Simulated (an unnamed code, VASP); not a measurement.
# The cost of calculations on CdSiSb2

The system is a crystal of composition CdSiSb2. A run at the HSE06 level (4 atoms, 4×4×4 k mesh) finished in 37 min in VASP, with 1 MPI rank on an Intel Xeon.

Cell: 4 atoms, space group P-4m2, edges of 4.346, 4.346 and 6.462 Å, angles of 90°, 30.52 Å³ per atom. Single points with forces and stress, run with VASP 6.6.1. Settings: no spin polarisation.
- LDA (plane waves to 520 eV with PAW (Cd, Sb, Si); 6×6×4 mesh): 24 s with 1 MPI rank on an Intel Xeon 6975P-C (Granite Rapids); no gap, pressure −2.0 GPa, largest force 0.174 eV/Å
- PBE (plane waves to 520 eV with PAW (Cd, Sb, Si); 6×6×4 mesh): 27 s with 1 MPI rank on an Intel Xeon 6975P-C (Granite Rapids); no gap, pressure 1.5 GPa, largest force 0.007 eV/Å
- r²SCAN (plane waves to 520 eV with PAW (Cd, Sb, Si); 6×6×4 mesh): 90 s with 1 MPI rank on an Intel Xeon 6975P-C (Granite Rapids); no gap, pressure 0.1 GPa, largest force 0.034 eV/Å
- HSE06 (plane waves to 400 eV with PAW (Cd, Sb, Si); 4×4×4 mesh): 37 min with 1 MPI rank on an Intel Xeon; no gap, pressure −0.6 GPa, largest force 0.140 eV/Å
- PBE0 (plane waves to 400 eV with PAW (Cd, Sb, Si); 4×4×4 mesh; also fields on a grid): 39 min with 1 MPI rank on an Intel Xeon; no gap, pressure −0.8 GPa, largest force 0.143 eV/Å

At the same numerical settings on the same kind of machine, r²SCAN took about 3.3 times as long as PBE. No ratio to PBE is drawn for HSE06 or PBE0, since the runs differ in hardware and settings. The times of r²SCAN, HSE06 and PBE0 include a first step with PBE, which took 23 s, 16 s and 17 s.

Starting cell: 8 atoms, space group P-4m2, edges of 4.363, 4.363 and 12.698 Å, angles of 90°, 30.22 Å³ per atom. Relaxation of cell and atoms, computed with the unnamed code. Settings: plane waves to 500 eV with PAW; a 6×6×2 k mesh; no spin polarisation; r²SCAN+rVV10. Result: relaxed volume 30.38 Å³/atom, no gap.

Each step of the HSE06 run was launched with `mpirun -np 1 vasp_std > vasp.out`.

Times are wall-clock times, each measured once on a host shared with other jobs, which makes it rough. The unnamed code was a development build of December 2026. Results belong to these settings; their convergence is not shown here.
